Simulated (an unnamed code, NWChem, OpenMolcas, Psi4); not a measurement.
# How long does CCSD(T) take for CBr2ClF?

CBr2ClF (SMILES FC(Cl)(Br)Br) has 5 atoms, and is taken here as neutral and with spin multiplicity 1. A run at the CCSD(T)/def2-mTZVP level (132 basis functions) took 81 s in the unnamed code, on 1 thread of an Arm Neoverse V1.

Neighbour distances: C–Br 1.94 Å, C–Cl 1.75 Å, C–F 1.33 Å. Single points, run with the unnamed code. Each run used 1 thread of an Arm Neoverse V1.

| Method | Basis | Energy (hartree) | Correlation energy (hartree) | HOMO–LUMO gap (eV) | Wall time | Notes |
| --- | --- | --- | --- | --- | --- | --- |
| PBE | cc-pVDZ (100 functions) | −5745.29650 | – | 4.21 | 13 s |  |
| SVWN5 | cc-pVDZ (100 functions) | −5736.85593 | – | 4.17 | 8.4 s |  |
| r²SCAN | cc-pVDZ (100 functions) | −5746.27177 | – | 4.63 | 29 s |  |
| HF | cc-pVDZ (100 functions) | −5741.54191 | – | 13.43 | 7.8 s |  |
| B3LYP | cc-pVDZ (100 functions) | −5746.45094 | – | 5.99 | 17 s |  |
| HSE06 | cc-pVDZ (100 functions) | −5745.50394 | – | 5.72 | 18 s |  |
| PBE0 | cc-pVDZ (100 functions) | −5745.50775 | – | 6.50 | 18 s |  |
| B2PLYP | cc-pVDZ (100 functions) | −5745.27253 | – | – | 25 s | 25 frozen orbitals |
| MP2 | cc-pVDZ (100 functions) | −5742.26382 | −0.72191 | – | 9.6 s | 25 frozen orbitals |
| RPA@PBE | cc-pVDZ (100 functions) | −5742.57856 | −1.08739 | – | 20 s | 25 frozen orbitals |
| SC-NEVPT2(8,6) | def2-mTZVP (132 functions) | −5742.55858 | – | – | 40 s |  |
| CCSD(T) | cc-pVDZ (100 functions) | −5742.31026 | −0.76834 | – | 60 s | 25 frozen orbitals |
| CCSD(T) | def2-mTZVP (132 functions) | −5742.61256 | −0.96726 | – | 81 s | 25 frozen orbitals |

On like hardware and at like settings, PBE0/cc-pVDZ took about 1.4 times as long as PBE/cc-pVDZ, B2PLYP/cc-pVDZ about 1.9 times and RPA@PBE/cc-pVDZ about 1.6 times. No ratio to PBE/cc-pVDZ is drawn for some of the others, because of different settings or possibly different loads on the hosts. MP2/cc-pVDZ gives 94 % of the correlation energy of CCSD(T)/cc-pVDZ.

The geometry is the same as above. Single points, run with Psi4 1.11. Settings: cc-pVDZ (100 functions).

| Method | Energy (hartree) | Correlation energy (hartree) | HOMO–LUMO gap (eV) | Dipole (D) | Hardware | Notes |
| --- | --- | --- | --- | --- | --- | --- |
| TPSS | −5746.24229 | – | 4.39 | 0.24 | 1 thread, Intel Xeon 6975P-C (Granite Rapids) |  |
| B3LYP | −5746.45094 | – | 5.99 | 0.36 | 1 thread, Intel Xeon 6975P-C (Granite Rapids) |  |
| B2PLYP | −5745.27256 | – | – | – | 1 thread, Intel Xeon Platinum 8488C (Sapphire Rapids) | 25 frozen orbitals; density fitting for correlation |
| MP3 | −5742.28211 | −0.74020 | – | – | 1 thread, AMD EPYC 9R45 (Zen 5) | 25 frozen orbitals |
| CCSD(T) | −5742.31026 | −0.76834 | – | – | 1 thread, Intel Xeon Platinum 8488C (Sapphire Rapids) | 25 frozen orbitals |

The geometry is the same as above. Single points, run with NWChem 7.3.0.

| Method | Basis | Energy (hartree) | Correlation energy (hartree) | HOMO–LUMO gap (eV) | Dipole (D) | Hardware | Notes |
| --- | --- | --- | --- | --- | --- | --- | --- |
| PBE | cc-pVDZ (100 functions) | −5745.29650 | – | 4.21 | 0.22 | 1 thread, Intel Xeon | also forces |
| r²SCAN | cc-pVDZ (100 functions) | −5746.27176 | – | 4.63 | 0.28 | 1 thread, AMD EPYC 7R13 (Zen 3) | also forces |
| B3LYP | cc-pVDZ (100 functions) | −5746.45094 | – | 5.99 | 0.36 | 1 thread, AMD EPYC 7R13 (Zen 3) | also forces |
| B2PLYP | cc-pVDZ (100 functions) | −5745.27253 | – | – | – | 1 thread, Intel Xeon Platinum 8488C (Sapphire Rapids) | 25 frozen orbitals |
| MP2 | DGauss-DZVP (100 functions) | −5741.10895 | −0.67549 | – | – | 1 thread, AMD EPYC 7R43 (Zen 3) | 25 frozen orbitals; also forces |

The geometry is the same as above. Single points, computed with OpenMolcas 26.06. Settings: cc-pVDZ (100 functions). Each one ran with 1 thread of an Intel Xeon Platinum 8259CL (Cascade Lake).

| Method | Energy (hartree) | Correlation energy (hartree) | HOMO–LUMO gap (eV) | Dipole (D) | Notes |
| --- | --- | --- | --- | --- | --- |
| PBE | −5745.29650 | – | 4.21 | 0.22 | also forces |
| r²SCAN | −5746.27190 | – | 4.63 | 0.28 | also forces |
| HF | −5741.54191 | – | 13.43 | 0.64 | also forces |
| PBE0 | −5745.50775 | – | 6.50 | 0.37 | also forces |
| B2PLYP | −5745.27253 | – | – | – | 25 frozen orbitals |
| MP2 | −5742.26382 | −0.72191 | – | – | 25 frozen orbitals |
| CCSD(T) | −5742.31025 | −0.76834 | – | – | 25 frozen orbitals; Cholesky decomposition |

The CCSD(T)/def2-mTZVP run was launched with `dft run input.yaml --threads 1 --pin off --max-ram 2610MiB --events-out events.jsonl --progress --plain --runs-dir runs`.

Times are wall-clock times, each measured once on a shared host, where other jobs can slow it. The times of the unnamed code are those of a development build of December 2026. Unless noted, its times include a search for a lower state from other starts. The results hold for the settings shown, and need not be converged.
